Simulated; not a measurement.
# Timings for CH4BeOS: r²SCAN and PBE0

CH4BeOS (SMILES C[S][Be][OH]) has 8 atoms, and is taken here as neutral and with spin multiplicity 3, which need not be its ground state. A run at the PBE0/def2-TZVPD level (181 basis functions) took 21 s, on 1 thread of an Arm Neoverse V1. Every run below took under a minute.

Neighbour distances include: C–S 1.83 Å, Be–S 1.90 Å, Be–O 1.41 Å, O–H 0.95 Å. Single point, run with an electronic-structure code. Settings: def2-TZVPD (181 functions); unrestricted. PBE0 took 21 s on 1 thread of an Arm Neoverse V1. Result: energy −528.36839 hartree.

Another geometry was used too. Neighbour distances include: C–S 1.83 Å, Be–S 1.93 Å, Be–O 1.37 Å, O–H 0.94 Å. Single point, run with an electronic-structure code. Settings: def2-SVP (75 functions); unrestricted; no search from other starts. r²SCAN-D4 took 4.5 s on 1 thread of an Arm Neoverse V1. Result: energy −528.25812 hartree.

The PBE0/def2-TZVPD run was launched with `dft run input.yaml --threads 1 --pin off --max-ram 2610MiB --events-out events.jsonl --progress --plain --runs-dir runs`.

Each time is the wall time of a single run on a host shared with other jobs, which makes it rough. The program was a development build of December 2026, and later builds may differ in speed. Unless noted, its times include a search for a lower state from other starts. Results belong to these settings; their convergence is not shown here.
